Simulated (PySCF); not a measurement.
# How long does PBE0 take for C5H6F2Ge?

C5H6F2Ge (SMILES FC(F)C1=[CH][GeH2][CH]=C1) has 14 atoms, and is taken here as neutral and with spin multiplicity 1. An NMR calculation at the PBE0/pcSseg-1 level (190 basis functions) took 66 s in PySCF, on 1 thread of an Intel Xeon at 2.5 GHz. Every run below took under five minutes.

Neighbour distances include: Ge–C 1.95 Å, C–F 1.35 to 1.36 Å, C–C 1.35 to 1.50 Å, Ge–H 1.54 Å. NMR calculations, run with PySCF 2.14.0 (with in-house routines). Settings: pcSseg-1 (190 functions); density fitting. Each one ran with 1 thread of an Intel Xeon at 2.5 GHz.

| Method | Mean C shielding (ppm) | Mean H shielding (ppm) | HOMO–LUMO gap (eV) | Wall time | Notes |
| --- | --- | --- | --- | --- | --- |
| KT3 | 53.2 | 25.45 | 3.49 | 97 s |  |
| PBE0 | 43.6 | 25.03 | 5.41 | 66 s | continuum solvent, methanol |

No ratio is drawn from the two times, since the runs differ in settings.

Each time is the wall time of a single run on a host shared with other jobs, which makes it rough. The results hold for the settings shown, and need not be converged.
